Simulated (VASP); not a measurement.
# How long does r²SCAN take for GaP2?

The system is a crystal of composition GaP2. A run at the r²SCAN level (6 atoms, 8×8×8 k mesh) took 11 min in VASP, with 1 MPI rank on an Intel Xeon (Emerald Rapids).

Cell: 6 atoms, space group I4_122, edges of 5.705 Å, angles of 99.4°, 99.4° and 132.2°, 20.95 Å³ per atom. Single points with forces and stress, computed with VASP 6.6.1. Settings: an 8×8×8 k mesh; no spin polarisation.

| Method | Basis | Gap (eV) | Pressure (GPa) | Largest force (eV/Å) | Wall time | Hardware | Notes |
| --- | --- | --- | --- | --- | --- | --- | --- |
| PBE | PAW (Ga_d, P), 520 eV | none | −0.1 | 0.046 | 1.8 min | 1 MPI rank, Intel Xeon 6975P-C (Granite Rapids) | also fields on a grid |
| r²SCAN | PAW (Ga_d, P), 550 eV | none | −1.8 | 0.216 | 11 min | 1 MPI rank, Intel Xeon (Emerald Rapids) |  |

No cost ratio is given, since the runs differ in hardware and settings. The time of r²SCAN includes a first step with PBE, which took 3.0 min.

Each step of the r²SCAN run was launched with `mpirun -np 1 vasp_std > vasp.out`.

Each time is the wall time of a single run on a host shared with other jobs, which makes it rough. The results hold for the settings shown, and need not be converged.
